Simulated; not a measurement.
Timings for C3H8GeS: r²SCAN, CCSD(T) and more

C3H8GeS (SMILES SC1C[CH]1[GeH3]) has 13 atoms, and is taken here as neutral and with spin multiplicity 1. A run at the CCSD(T)/def2-SVP level (132 basis functions) took 59 s, on 2 threads of an AMD EPYC (Zen 3).

Neighbour distances include: Ge–C 1.96 Å, C–S 1.80 Å, C–C 1.51 to 1.52 Å, Ge–H 1.55 Å. Single points, computed with an electronic-structure code. Each one ran with 2 threads of an AMD EPYC (Zen 3).

Method   Basis                       Energy (hartree)  Correlation energy (hartree)  Wall time  Notes
MP2      def2-TZVPP (295 functions)  −2592.11465       −0.94932                      28 s       17 frozen orbitals
CCSD(T)  def2-SVP (132 functions)    −2591.50431       −0.86734                      59 s       17 frozen orbitals

No ratio is drawn from the two times, since the runs differ in settings.

Another geometry was used too. Neighbour distances include: Ge–C 1.95 Å, C–S 1.80 Å, C–C 1.49 to 1.50 Å, Ge–H 1.49 Å. Single point, run with an electronic-structure code. Settings: def2-SVP (132 functions); no search from other starts. r²SCAN-D4 took 6.6 s on 2 threads of an AMD EPYC (Zen 3). Result: energy −2593.70414 hartree, HOMO–LUMO gap 5.98 eV.

The CCSD(T)/def2-SVP run was launched with:
    dft run input.yaml --threads 2 --pin off --max-ram 5220MiB --events-out events.jsonl --progress --plain --runs-dir runs

Each time is the wall time of a single run on a shared host, where other jobs can slow it. The times of the program are those of a development build of December 2026. Unless noted, its times include a search for a lower state from other starts. Results belong to these settings; their convergence is not shown here.
